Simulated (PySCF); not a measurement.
# What ωB97X-D and PBE0 cost for C11H20O

C11H20O (SMILES O=C1CCCCCCCCCC1) has 32 atoms, and is taken here as neutral and with spin multiplicity 1. An NMR calculation at the PBE0/pcSseg-1 level (304 basis functions) finished in 3.0 min in PySCF, on 1 thread of an Intel Xeon Platinum 8488C (Sapphire Rapids). Every run below took under five minutes.

Neighbour distances: C–O 1.21 Å, C–C 1.51 to 1.54 Å, C–H 1.10 to 1.11 Å. NMR calculations, run with PySCF 2.14.0 (with in-house routines). Settings: pcSseg-1 (304 functions); density fitting. Hardware for each run: 1 thread of an Intel Xeon Platinum 8488C (Sapphire Rapids).
- PBE0 (also field gradients and fields on a grid): 3.0 min; mean C shielding 138.4 ppm, mean H shielding 29.75 ppm, HOMO–LUMO gap 6.61 eV
- ωB97X-D: 2.6 min; mean C shielding 138.7 ppm, mean H shielding 29.90 ppm, HOMO–LUMO gap 10.38 eV

No ratio is drawn from the two times, since the runs differ in settings.

Each time is the wall time of a single run on a shared host, where other jobs can slow it. Results belong to these settings; their convergence is not shown here.
